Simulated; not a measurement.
# C2H6NNa: results and run times by method

C2H6NNa has 10 atoms, and is taken here with a charge of +1 and with spin multiplicity 2. A run at the r²SCAN-D4/def2-SVP level (87 basis functions) took 6.0 s, on 2 threads of an Intel Xeon at 2.5 GHz (Skylake/Cascade Lake). Every run below took under ten seconds.

Neighbour distances: C–N 1.48 Å, C–C 1.38 Å, N–H 1.03 to 1.05 Å, C–H 1.07 to 1.08 Å. No bond of normal length joins C2H6N and Na, which come within 3.14 Å. Single points, computed with an electronic-structure code. Settings: unrestricted. Hardware for each run: 2 threads of an Intel Xeon at 2.5 GHz (Skylake/Cascade Lake).
- r²SCAN-D4 (def2-SVP, 87 functions; no search from other starts): 6.0 s; energy −296.30934 hartree
- HF (STO-3G, 30 functions): 0.59 s; energy −291.63007 hartree

No ratio is drawn from the two times, since the runs differ in settings.

The r²SCAN-D4/def2-SVP run was launched with `dft run input.yaml --threads 2 --pin off --max-ram 4350MiB --events-out events.jsonl --progress --plain --runs-dir runs`.

Times are wall-clock times, each measured once on a host shared with other jobs, which makes it rough. The program was a development build of December 2026, and later builds may differ in speed. Unless noted, its times include a search for a lower state from other starts. Results belong to these settings; their convergence is not shown here.
